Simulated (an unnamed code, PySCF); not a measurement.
# The cost of calculations on C3H6AlF

C3H6AlF (SMILES C=C[CH2][AlH][F]) has 11 atoms, and is taken here as neutral and with spin multiplicity 1. An NMR calculation at the PBE0/pcSseg-1 level (122 basis functions) took 16 s in PySCF, on 1 thread of an Arm Neoverse N1.

Neighbour distances include: Al–F 1.65 Å, Al–C 2.01 Å, C–C 1.32 to 1.49 Å, Al–H 1.53 Å. NMR calculation with field gradients, run with PySCF 2.14.0 (with in-house routines). Settings: pcSseg-1 (122 functions); density fitting. PBE0 took 16 s on 1 thread of an Arm Neoverse N1. Result: mean C shielding 91.5 ppm, mean H shielding 27.54 ppm, HOMO–LUMO gap 5.93 eV.

Neighbour distances at the start include: Al–F 1.80 Å, Al–C 2.08 Å, C–C 1.27 to 1.48 Å, Al–H 1.51 Å. Geometry optimisation, run with the unnamed code. Settings: def2-SVP (104 functions); PBE-D4. Result: energy −459.61721 hartree, dipole 2.24 D.

Times are wall-clock times, each measured once on a host shared with other jobs, which makes it rough. The results hold for the settings shown, and need not be converged.
